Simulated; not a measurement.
# CH8NSi: results and run times by method

CH8NSi has 11 atoms, and is taken here with a charge of +1 and with spin multiplicity 1. A run at the CCSD(T)/def2-TZVPP level (216 basis functions) took 53 s, on 2 threads of an Arm Neoverse V2. Every run below took under a minute.

Neighbour distances include: Si–N 1.91 Å, Si–C 1.84 Å, Si–H 1.48 Å, N–H 1.02 Å. Single points, run with an electronic-structure code. Settings: def2-TZVPP (216 functions). Hardware for each run: 2 threads of an Arm Neoverse V2.
- PBE-D4: 1.9 s; energy −386.71859 hartree
- r²SCAN-D4: 3.6 s; energy −386.91606 hartree
- B3LYP-D4: 2.4 s; energy −387.03994 hartree
- PBE0-D4: 2.5 s; energy −386.76536 hartree, HOMO–LUMO gap 9.28 eV
- ωB97M-V: 8.5 s; energy −386.91708 hartree
- CCSD(T) (7 frozen orbitals): 53 s; energy −386.35772 hartree, correlation energy −0.58441 hartree

On like hardware and at like settings, r²SCAN-D4 took about 1.9 times as long as PBE-D4, ωB97M-V about 4.5 times and CCSD(T) about 28 times.

The CCSD(T) run was launched with `dft run in.yaml --threads 2 --pin off --events-out ev --progress --plain --max-ram 4352MiB`.

Each time is the wall time of a single run on a shared host, where other jobs can slow it. The times of the program are those of a development build of December 2026. Unless noted, its times include a search for a lower state from other starts. Results belong to these settings; their convergence is not shown here.
